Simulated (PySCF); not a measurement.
C7H7NO: results and run times by method

C7H7NO (SMILES CC(=O)C=CC=CC#N) has 16 atoms, and is taken here as neutral and with spin multiplicity 1. A run at the B3LYP/def2-SVPD level (239 basis functions) needed 57 s in PySCF, on 1 thread of an Intel Xeon at 2.5 GHz. Every run below took under five minutes.

Neighbour distances: C–O 1.21 Å, C–N 1.16 Å, C–C 1.35 to 1.51 Å, C–H 1.09 to 1.10 Å. NMR calculation, computed with PySCF 2.14.0 (with in-house routines). Settings: pcSseg-1 (188 functions); density fitting; continuum solvent, chloroform. PBE0 took 70 s on 1 thread of an Intel Xeon at 2.5 GHz. Result: mean C shielding 53.2 ppm, mean H shielding 26.32 ppm, HOMO–LUMO gap 4.76 eV.

The geometry is the same as above. Single point, run with PySCF 2.14.0 (with in-house routines). Settings: def2-SVPD (239 functions); density fitting; continuum solvent, chloroform. B3LYP took 57 s on 1 thread of an Intel Xeon at 2.5 GHz. Result: energy −400.62740 hartree, HOMO–LUMO gap 4.36 eV, dipole 3.30 D.

Times are wall-clock times, each measured once on a host shared with other jobs, which makes it rough. Results belong to these settings; their convergence is not shown here.
